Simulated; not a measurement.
# The cost of calculations on Li7Sn2

Li7Sn2 has 9 atoms, and is taken here with a charge of −1 and with spin multiplicity 1. A run at the PBE0-D4/def2-TZVPD level (231 basis functions) took 11 s, on 4 threads of an Arm Neoverse N1. Every run below took under a minute.

Neighbour distances: Sn–Sn 3.13 Å, Li–Sn 2.69 to 2.82 Å, Li–Li 2.75 to 3.08 Å. Single points, run with an electronic-structure code. Settings: def2-TZVPD (231 functions); no search from other starts; core potential. Each run used 4 threads of an Arm Neoverse N1.

| Method | Energy (hartree) | HOMO–LUMO gap (eV) | Wall time | Notes |
| --- | --- | --- | --- | --- |
| PBE-D4 | −481.27735 | 0.26 | 7.0 s | started from an earlier run |
| r²SCAN-D4 | −481.55537 | 0.37 | 17 s | started from an earlier run |
| PBE0-D4 | −481.31572 | 1.11 | 11 s |  |

No ratio to PBE-D4 is drawn for r²SCAN-D4 or PBE0-D4, because of different settings or a start from an earlier run. The highest filled level lies above zero in at least one run, where the extra charge is then held only by the finite basis.

The PBE0-D4 run was launched with `dft run in.yaml --threads 4 --pin off --events-out ev --progress --plain --max-ram 8704MiB`.

Each time is the wall time of a single run on a shared host, where other jobs can slow it. The times of the program are those of a development build of December 2026. Results belong to these settings; their convergence is not shown here.
